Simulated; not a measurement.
# The cost of calculations on C3H7FSeSi

C3H7FSeSi (SMILES C=CC(F)[Se][SiH3]) has 13 atoms, and is taken here as neutral and with spin multiplicity 1. A run at the CCSD(T)/def2-SVP level (141 basis functions) finished in 27 s, on 4 threads of an Arm Neoverse V1. Every run below took under a minute.

Neighbour distances include: Si–Se 2.30 Å, C–Se 2.01 Å, C–F 1.37 Å, C–C 1.34 to 1.49 Å. Single points, computed with an electronic-structure code. Each one ran with 4 threads of an Arm Neoverse V1.
- MP2 (def2-TZVPP, 312 functions; 18 frozen orbitals): 8.1 s; energy −2907.11594 hartree, correlation energy −1.13844 hartree
- CCSD(T) (def2-SVP, 141 functions; 18 frozen orbitals): 27 s; energy −2906.32904 hartree, correlation energy −1.00889 hartree

No ratio is drawn from the two times, since the runs differ in settings.

Another geometry was used too. Neighbour distances include: Si–Se 2.29 Å, C–Se 2.01 Å, C–F 1.37 Å, C–C 1.32 to 1.48 Å. Single point, computed with an electronic-structure code. Settings: def2-SVP (141 functions); no search from other starts. r²SCAN-D4 took 2.0 s on 4 threads of an Arm Neoverse V1. Result: energy −2908.70112 hartree.

The CCSD(T)/def2-SVP run was launched with `dft run input.yaml --threads 4 --pin off --max-ram 7830MiB --events-out events.jsonl --progress --plain --runs-dir runs`.

Each time is the wall time of a single run on a shared host, where other jobs can slow it. The program was a development build of December 2026, and later builds may differ in speed. Unless noted, its times include a search for a lower state from other starts. The results hold for the settings shown, and need not be converged.
